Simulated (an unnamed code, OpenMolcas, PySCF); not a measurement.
What PBE and CCSD(T) cost for C2H4ClSi

C2H4ClSi (SMILES C=C[SiH]Cl) has 8 atoms, and is taken here as neutral and with spin multiplicity 4, which need not be its ground state. A run at the CCSD(T)/def2-SVP level (84 basis functions) needed 50 s in the unnamed code, on 1 thread of an Intel Xeon Platinum 8488C (Sapphire Rapids).

Neighbour distances include: Si–Cl 2.06 Å, Si–C 1.84 Å, C–C 1.33 Å, Si–H 1.49 Å. Single points, computed with the unnamed code. Settings: def2-SVP (84 functions); unrestricted. Each one ran with 1 thread of an Intel Xeon Platinum 8488C (Sapphire Rapids).

Method   Energy (hartree)  Correlation energy (hartree)  Wall time  Notes
BLYP     −827.76578        –                             11 s
PBE      −827.37402        –                             6.9 s
r²SCAN   −827.73180        –                             14 s
HF       −826.06628        –                             5.1 s
B3LYP    −827.85841        –                             9.3 s
PBE0     −827.46041        –                             9.9 s
ωB97M-V  −827.73038        –                             71 s
B2PLYP   −827.45271        –                             12 s       12 frozen orbitals
MP2      −826.49273        −0.42645                      5.4 s      12 frozen orbitals
RPA@PBE  −826.79290        −0.76896                      14 s       12 frozen orbitals
CCSD(T)  −826.55993        −0.49365                      50 s       12 frozen orbitals

No ratio to PBE is drawn for the higher levels, because of different settings or searches for a lower state. MP2 gives 86 % of the correlation energy of CCSD(T).

The geometry is the same as above. Single points, run with OpenMolcas 26.06. Settings: def2-SVP (84 functions). Each run used 1 thread of an Intel Xeon Platinum 8259CL (Cascade Lake).

Method   Energy (hartree)  Dipole (D)  Notes
PBE      −827.37402        1.70        unrestricted
r²SCAN   −827.73180        1.96        unrestricted
HF       −826.06628        2.16        unrestricted
B3LYP    −827.85841        1.85        unrestricted
CCSD(T)  −826.55985        –           12 frozen orbitals; restricted open-shell

The geometry is the same as above. Single points, computed with PySCF 2.14.0. Settings: def2-SVP (84 functions); unrestricted. Each run used 1 thread of an Arm Neoverse V1.

Method  Energy (hartree)  Dipole (D)  Notes
M06-L   −827.81730        2.01
PBE0    −827.46041        2.00
B2PLYP  −827.45271        –           12 frozen orbitals

The CCSD(T) (unnamed code) run was launched with:
    dft run job.yaml --threads 1 --pin off --max-ram 3480MiB --events-out events.jsonl --progress --plain --runs-dir runs

Times are wall-clock times, each measured once on a shared host, where other jobs can slow it. The times of the unnamed code are those of a development build of December 2026. Unless noted, its times include a search for a lower state from other starts. The results hold for the settings shown, and need not be converged.
